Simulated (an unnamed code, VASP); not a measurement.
# Timings for Pb31Te33: HSE06

The system is a supercell of composition Pb31Te33. A run at the HSE06 level (64 atoms, 1×1×1 shifted k mesh) needed 2.2 min in the unnamed code, on one NVIDIA GB200 GPU and 8 threads of an Arm Neoverse V2.

Cell: 64 atoms, edges of 12.880 Å, angles of 90°, 33.39 Å³ per atom. Single point with forces, populations and analysis of states, computed with the unnamed code. Settings: plane waves to 420 eV with PAW; a 1×1×1 shifted k mesh; spin-polarised; symmetry off. HSE06 took 2.2 min on one NVIDIA GB200 GPU and 8 threads of an Arm Neoverse V2. Result: largest force 0.188 eV/Å.

At one k point in this cell, the results of HSE06 may be off.

Cell: 64 atoms, edges of 12.880 Å, angles of 90°, 33.39 Å³ per atom. Its atoms' positions may differ from those above. Single point with forces, stress and fields on a grid, run with VASP 6.6.1. Settings: plane waves to 400 eV with PAW (Pb_d, Te); a 1×1×1 shifted k mesh; no spin polarisation; symmetry off; PBEsol. Result: pressure 0.2 GPa, largest force 0.101 eV/Å.

The HSE06 run was launched with `dft run in.yaml --threads 8 --pin off --max-ram 118750MiB --runs-dir r --events-out ev --progress --plain --backend cuda --devices 0, --max-vram 170GiB`.

Each time is the wall time of a single run on a shared host, where other jobs can slow it. Other jobs may have used the GPU too. The unnamed code was a development build of December 2026, and later builds may differ in speed. With spin, its times can include a search for a lower state. The results hold for the settings shown, and need not be converged.
